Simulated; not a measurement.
# What PBEsol and r²SCAN cost for Na8Ta8AlO24

The system is a supercell of composition Na8Ta8AlO24 with a charge of +2 per cell. A run at the r²SCAN level (41 atoms, 1×1×1 shifted k mesh) needed 5.5 s, on one NVIDIA GB200 GPU and 8 threads of an Arm Neoverse V2. Every run below took under a minute.

Cell: 41 atoms, edges of 7.890 Å, angles of 90°, 11.98 Å³ per atom. Single point with forces, populations and analysis of states, computed with an electronic-structure code. Settings: plane waves to 500 eV with PAW; a 1×1×1 shifted k mesh; spin-polarised; symmetry off. r²SCAN took 5.5 s on one NVIDIA GB200 GPU and 8 threads of an Arm Neoverse V2. Result: gap 0.18 eV, largest force 0.210 eV/Å, net moment 1.00 μB.

Starting cell: 41 atoms, edges of 7.890 Å, angles of 90°, 11.98 Å³ per atom. Its atoms' positions may differ from those above. Relaxation of the atoms, run with an electronic-structure code. Further output: populations. Settings: plane waves to 420 eV with PAW; a 1×1×1 shifted k mesh; spin-polarised; symmetry off. PBEsol took 31 s on one NVIDIA GB200 GPU and 8 threads of an Arm Neoverse V2. Result: gap 0.38 eV, net moment 1.00 μB.

The r²SCAN run was launched with `dft run in.yaml --threads 8 --pin off --max-ram 118750MiB --runs-dir r --events-out ev --progress --plain --backend cuda --devices 0, --max-vram 170GiB`.

Each time is the wall time of a single run on a shared host, where other jobs can slow it. Other jobs may have used the GPU too. The times of the program are those of a development build of December 2026. With spin, its times can include a search for a lower state. Gaps lie between the cell's highest filled and lowest empty level on the k mesh. The 1×1×1 mesh is coarse, and a denser one would cost more. Some runs may not have reached the lowest state. The results hold for the settings shown, and need not be converged.
